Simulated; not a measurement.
# CH3BClNO: results and run times by method

CH3BClNO has 8 atoms, and is taken here with a charge of +1 and with spin multiplicity 2. A run at the r²SCANh-D3(BJ)-ATM/6-31G level (55 basis functions) took 8.0 s, on 2 threads of an Arm Neoverse V1. Every run below took under ten seconds.

Neighbour distances include: B–Cl 1.74 Å, C–O 1.44 Å, B–O 1.39 Å, C–N 1.45 Å. Single points with forces, run with an electronic-structure code. Settings: 6-31G (55 functions); unrestricted. Hardware for each run: 2 threads of an Arm Neoverse V1.

| Method | Energy (hartree) | Wall time |
| --- | --- | --- |
| PBE | −654.12690 | 4.2 s |
| r²SCANh-D3(BJ)-ATM | −654.38478 | 8.0 s |

No ratio is drawn from the two times, because of searches for a lower state.

The r²SCANh-D3(BJ)-ATM run was launched with `dft run in.yaml --threads 2 --pin off --events-out ev --progress --plain --max-ram 4352MiB`.

Each time is the wall time of a single run on a host shared with other jobs, which makes it rough. The program was a development build of December 2026, and later builds may differ in speed. Unless noted, its times include a search for a lower state from other starts. Results belong to these settings; their convergence is not shown here.
